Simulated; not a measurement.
# How long does MP2 take for NaAlF4?

NaAlF4 has 6 atoms, and is taken here as neutral and with spin multiplicity 5, which need not be its ground state. A run at the MP2/def2-TZVP level (193 basis functions) took 3.1 s, on 4 threads of an Intel Xeon 6975P-C (Granite Rapids), building on an earlier run.

Neighbour distances: Al–F 1.67 to 1.86 Å, Na–F 2.73 Å. No bond of normal length joins NaAlF3 and F, which come within 1.91 Å. Single points, run with an electronic-structure code. Settings: unrestricted; no search from other starts. Hardware for each run: 4 threads of an Intel Xeon 6975P-C (Granite Rapids).

| Method | Basis | Energy (hartree) | Correlation energy (hartree) | Wall time | Notes |
| --- | --- | --- | --- | --- | --- |
| BLYP-D4 | def2-TZVP (193 functions) | −804.19734 | – | 1.8 s | started from an earlier run |
| PBE-D4 | def2-TZVP (193 functions) | −803.57464 | – | 1.8 s | started from an earlier run |
| B97M-V | def2-TZVP (193 functions) | −803.93163 | – | 6.0 s | started from an earlier run |
| r²SCAN-D4 | def2-TZVP (193 functions) | −803.97276 | – | 3.2 s | started from an earlier run |
| HF | STO-3G (38 functions) | −790.71985 | – | 0.20 s |  |
| PBE0-D4 | def2-TZVP (193 functions) | −803.57930 | – | 2.8 s | started from an earlier run |
| MP2 | def2-TZVP (193 functions) | −802.77830 | −1.14604 | 3.1 s | 10 frozen orbitals; started from an earlier run |

No ratio to PBE-D4/def2-TZVP is drawn for the higher levels, because of a start from an earlier run.

The MP2/def2-TZVP run was launched with `dft run in.yaml --threads 4 --pin off --events-out ev --progress --plain --max-ram 8704MiB`.

Each time is the wall time of a single run on a host shared with other jobs, which makes it rough. The program was a development build of December 2026, and later builds may differ in speed. The results hold for the settings shown, and need not be converged.
